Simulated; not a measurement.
C2H6F3SiZn: results and run times by method

C2H6F3SiZn has 13 atoms, and is taken here as neutral and with spin multiplicity 2. A run at the CCSD(T)/def2-TZVPP level (345 basis functions) took 38 s, on one NVIDIA H100 GPU and 4 threads of an AMD EPYC 7R13 (Zen 3).

Neighbour distances: Zn–C 1.92 to 1.93 Å, Si–F 1.58 Å, Si–H 1.46 Å, C–H 1.09 Å. No bond of normal length joins SiHF3 and C2H5Zn, which come within 2.92 Å. The geometry need not be a minimum. Single points, computed with an electronic-structure code. Settings: unrestricted.

Method     Basis                       Energy (hartree)  Correlation energy (hartree)  Wall time  Hardware                                            Notes
BLYP-D4    def2-TZVPP (345 functions)  −2448.58907       –                             7.5 s      1 × NVIDIA H100 + 4 threads, AMD EPYC 7R13 (Zen 3)
PBE-D4     def2-TZVPP (345 functions)  −2447.74107       –                             8.0 s      1 × NVIDIA H100 + 4 threads, AMD EPYC 7R13 (Zen 3)
B97M-V     def2-TZVPP (345 functions)  −2448.01774       –                             8.0 s      1 × NVIDIA H100 + 4 threads, AMD EPYC 7R13 (Zen 3)
r²SCAN-D4  def2-TZVPP (345 functions)  −2448.35175       –                             5.5 s      1 × NVIDIA H100 + 4 threads, AMD EPYC 7R13 (Zen 3)
HF         STO-3G (58 functions)       −2415.43872       –                             21 s       4 threads, AMD EPYC 7R13 (Zen 3)
B3LYP-D4   def2-TZVPP (345 functions)  −2448.64858       –                             7.0 s      1 × NVIDIA H100 + 4 threads, AMD EPYC 7R13 (Zen 3)
PBE0-D4    def2-TZVPP (345 functions)  −2447.80161       –                             9.0 s      1 × NVIDIA H100 + 4 threads, AMD EPYC 7R13 (Zen 3)
ωB97M-V    def2-TZVPP (345 functions)  −2448.31870       –                             8.0 s      1 × NVIDIA H100 + 4 threads, AMD EPYC 7R13 (Zen 3)
PBE-QIDH   def2-TZVPP (345 functions)  −2447.42396       –                             6.0 s      1 × NVIDIA H100 + 4 threads, AMD EPYC 7R13 (Zen 3)  19 frozen orbitals
MP2        def2-QZVPP (635 functions)  −2446.53657       −1.85291                      8.5 s      1 × NVIDIA H100 + 4 threads, AMD EPYC 7R13 (Zen 3)  19 frozen orbitals
RPA@PBE    def2-TZVPP (345 functions)  −2447.03902       −2.53730                      12 s       1 × NVIDIA H100 + 4 threads, AMD EPYC 7R13 (Zen 3)  19 frozen orbitals
CCSD(T)    def2-TZVPP (345 functions)  −2446.36792       −1.75385                      38 s       1 × NVIDIA H100 + 4 threads, AMD EPYC 7R13 (Zen 3)  19 frozen orbitals

No ratio to PBE-D4/def2-TZVPP is drawn for the higher levels, because of different settings or searches for a lower state. ⟨S²⟩ of the unrestricted determinant reaches 2.59, against 0.75 for a pure spin state.

The CCSD(T)/def2-TZVPP run was launched with:
    dft run in.yaml --threads 4 --pin off --events-out ev --progress --plain --max-ram 66560MiB --backend cuda --devices 0, --max-vram 37GiB

Times are wall-clock times, each measured once on a host shared with other jobs, which makes it rough. Other jobs may have used the GPU too. The program was a development build of December 2026, and later builds may differ in speed. Unless noted, its times include a search for a lower state from other starts. The results hold for the settings shown, and need not be converged.
